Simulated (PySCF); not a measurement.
CH3FO2Se: results and run times by method

CH3FO2Se (SMILES O=[SeH](=O)CF) has 8 atoms, and is taken here as neutral and with spin multiplicity 1. A run at the CCSD(T)/6-31G** level (103 basis functions) finished in 2.6 min in PySCF, on 1 thread of an Arm Neoverse V1. Every run below took under five minutes.

Neighbour distances include: Se–O 1.57 Å, C–Se 1.97 Å, C–F 1.35 Å, Se–H 1.48 Å. Single points, run with PySCF 2.14.0.

Method   Basis                     Energy (hartree)  Correlation energy (hartree)  HOMO–LUMO gap (eV)  Dipole (D)  Wall time  Hardware                         Notes
BLYP     def2-SVP (103 functions)  −2691.05766       –                             5.46                3.49        48 s       1 thread, Intel Xeon at 2.7 GHz  also forces
HF       def2-SVP (103 functions)  −2687.89527       –                             15.63               4.40        12 s       1 thread, Intel Xeon at 2.7 GHz  also forces
B3LYP    6-31G* (94 functions)     −2691.30577       –                             7.87                3.88        56 s       1 thread, Intel Xeon at 2.7 GHz  also forces
PBE0     def2-SVP (103 functions)  −2690.48820       –                             8.19                3.78        50 s       1 thread, Intel Xeon at 2.7 GHz  also forces
CCSD(T)  6-31G** (103 functions)   −2689.10591       −0.98152                      –                   –           2.6 min    1 thread, Arm Neoverse V1        13 frozen orbitals

With matching settings and hardware, PBE0/def2-SVP took about as long as BLYP/def2-SVP. No ratio to BLYP/def2-SVP is drawn for B3LYP/6-31G* or CCSD(T)/6-31G**, since the runs differ in hardware or settings.

The CCSD(T)/6-31G** run was launched with:
    OMP_NUM_THREADS=1 python run.py

Each time is the wall time of a single run on a shared host, where other jobs can slow it. Results belong to these settings; their convergence is not shown here.
